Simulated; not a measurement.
# C2H5CaClSi: results and run times by method

C2H5CaClSi has 10 atoms, and is taken here as neutral and with spin multiplicity 1. A run at the r²SCAN-D4/def2-SVP level (113 basis functions) took 2.8 s, on 2 threads of an Arm Neoverse V2.

Neighbour distances include: Ca–Cl 2.37 Å, Ca–Si 2.84 Å, Si–C 1.93 Å, C–C 1.52 Å. Single points, run with an electronic-structure code. Each one ran with 2 threads of an Arm Neoverse V2.
- r²SCAN-D4 (def2-SVP, 113 functions; no search from other starts): 2.8 s; energy −1505.93103 hartree
- HF (STO-3G, 46 functions): 0.20 s; energy −1487.77163 hartree

No cost ratio is given, since the runs differ in settings.

The r²SCAN-D4/def2-SVP run was launched with `dft run input.yaml --threads 2 --pin off --max-ram 4350MiB --events-out events.jsonl --progress --plain --runs-dir runs`.

Times are wall-clock times, each measured once on a shared host, where other jobs can slow it. The program was a development build of December 2026, and later builds may differ in speed. Unless noted, its times include a search for a lower state from other starts. The results hold for the settings shown, and need not be converged.
